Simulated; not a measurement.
# The cost of calculations on Pd3S

The system is a crystal of composition Pd3S. A relaxation of cell and atoms at the r²SCAN level (4 atoms, 4×4×4 k mesh) finished in 42 s, on 1 thread of an Intel Xeon Platinum 8259CL (Cascade Lake). Every run below took under a minute.

Starting cell: 4 atoms, space group Pm-3m, edges of 4.144 Å, angles of 90°, 17.79 Å³ per atom. Relaxations of cell and atoms, run with an electronic-structure code. Settings: a 4×4×4 k mesh; no spin polarisation.

| Method | Basis | Relaxed volume (Å³/atom) | Gap (eV) | Wall time | Hardware |
| --- | --- | --- | --- | --- | --- |
| PBE | PAW, 420 eV | 22.77 | none | 12 s | 1 thread, Arm Neoverse V2 |
| r²SCAN | PAW, 500 eV | 22.29 | none | 42 s | 1 thread, Intel Xeon Platinum 8259CL (Cascade Lake) |

No ratio is drawn from the two times, since the runs differ in hardware and settings.

The r²SCAN run was launched with `dft run input.yaml --threads 1 --pin off --max-ram 2560MiB --backend cpu --events-out ev --progress --plain --runs-dir out`.

Each time is the wall time of a single run on a host shared with other jobs, which makes it rough. The program was a development build of December 2026, and later builds may differ in speed. Results belong to these settings; their convergence is not shown here.
